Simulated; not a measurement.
# C7H12 at 3 levels of theory: results, times and hardware

C7H12 (SMILES CCC1=CCC1C) has 19 atoms, and is taken here as neutral and with spin multiplicity 1. A run at the CCSD(T)/def2-SVP level (158 basis functions) took 47 s, on 4 threads of an Arm Neoverse V1. Every run below took under a minute.

Neighbour distances: C–C 1.35 to 1.57 Å, C–H 1.10 to 1.11 Å. Single points, computed with an electronic-structure code. Each one ran with 4 threads of an Arm Neoverse V1.

| Method | Basis | Energy (hartree) | Correlation energy (hartree) | Wall time | Notes |
| --- | --- | --- | --- | --- | --- |
| MP2 | def2-TZVPP (385 functions) | −273.29500 | −1.18519 | 12 s | 7 frozen orbitals |
| CCSD(T) | def2-SVP (158 functions) | −272.90964 | −1.09202 | 47 s | 7 frozen orbitals |

No cost ratio is given, since the runs differ in settings.

Another geometry was used too. Neighbour distances: C–C 1.33 to 1.55 Å, C–H 1.08 to 1.09 Å. Single point, run with an electronic-structure code. Settings: def2-SVP (158 functions); no search from other starts. r²SCAN-D4 took 2.4 s on 4 threads of an Arm Neoverse V1. Result: energy −273.54794 hartree.

The CCSD(T)/def2-SVP run was launched with `dft run input.yaml --threads 4 --pin off --max-ram 8700MiB --events-out events.jsonl --progress --plain --runs-dir runs`.

Each time is the wall time of a single run on a shared host, where other jobs can slow it. The times of the program are those of a development build of December 2026. Unless noted, its times include a search for a lower state from other starts. The results hold for the settings shown, and need not be converged.
